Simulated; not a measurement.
# C2H4In: results and run times by method

C2H4In has 7 atoms, and is taken here with a charge of +1 and with spin multiplicity 1. A run at the r²SCAN-D4/def2-SVP level (74 basis functions) took 3.6 s, on 1 thread of an Intel Xeon at 2.5 GHz (Skylake/Cascade Lake). Every run below took under ten seconds.

Neighbour distances: C–C 1.25 Å, In–H 1.97 Å, C–H 1.06 to 1.15 Å. No bond of normal length joins C2H3 and InH, which come within 2.25 Å. Single points, computed with an electronic-structure code. Each one ran with 1 thread of an Intel Xeon at 2.5 GHz (Skylake/Cascade Lake).
- r²SCAN-D4 (def2-SVP, 74 functions; no search from other starts; core potential): 3.6 s; energy −268.29438 hartree
- HF (STO-3G, 41 functions): 1.5 s; energy −5759.59317 hartree

No cost ratio is given, since the runs differ in settings.

The r²SCAN-D4/def2-SVP run was launched with `dft run input.yaml --threads 1 --pin off --max-ram 2610MiB --events-out events.jsonl --progress --plain --runs-dir runs`.

Each time is the wall time of a single run on a shared host, where other jobs can slow it. The times of the program are those of a development build of December 2026. Unless noted, its times include a search for a lower state from other starts. Results belong to these settings; their convergence is not shown here.
